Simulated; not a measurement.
# The cost of calculations on Ge2HO

Ge2HO has 4 atoms, and is taken here as neutral and with spin multiplicity 2. A run at the CCSDT(Q)/cc-pVDZ level (73 basis functions) took 4.1 min, on 1 thread of an Arm Neoverse V2. Every run below took under five minutes.

Neighbour distances: Ge–O 1.74 to 1.80 Å, Ge–H 1.61 Å. Single points, run with an electronic-structure code. Settings: cc-pVDZ (73 functions). Hardware for each run: 1 thread of an Arm Neoverse V2.

| Method | Energy (hartree) | Correlation energy (hartree) | Dipole (D) | Wall time | Notes |
| --- | --- | --- | --- | --- | --- |
| PBE | −4229.05097 | – | – | 7.5 s | unrestricted |
| r²SCAN | −4229.68983 | – | 1.54 | 16 s | unrestricted; also forces |
| HF | −4226.10532 | – | – | 12 s | unrestricted |
| B3LYP | −4229.84746 | – | – | 10 s | unrestricted |
| HSE06 | −4229.14150 | – | – | 10 s | unrestricted |
| r²SCAN0 | −4229.63348 | – | – | 19 s | unrestricted |
| B2PLYP | −4228.85692 | – | – | 18 s | 29 frozen orbitals; unrestricted |
| MP2 | −4226.42608 | −0.32076 | – | 12 s | 29 frozen orbitals; unrestricted |
| RPA@PBE | −4226.59713 | −0.56322 | – | 11 s | 29 frozen orbitals; unrestricted |
| SC-NEVPT2(9,9) | −4226.40033 | – | – | 21 s | frozen core; restricted open-shell |
| CCSD(T) | −4226.46607 | −0.36075 | – | 66 s | 29 frozen orbitals; unrestricted; also forces |
| CCSDT(Q) | −4226.46887 | −0.36352 | – | 4.1 min | 29 frozen orbitals; unrestricted |

No ratio to PBE is drawn for the higher levels, because of different settings or searches for a lower state. CCSDT(Q) lies 2.80 millihartree below CCSD(T).

The CCSDT(Q) run was launched with `dft run in.yaml --threads 1 --pin off --events-out ev --progress --plain --max-ram 2393MiB`.

Times are wall-clock times, each measured once on a host shared with other jobs, which makes it rough. The program was a development build of December 2026, and later builds may differ in speed. Unless noted, its times include a search for a lower state from other starts. The results hold for the settings shown, and need not be converged.
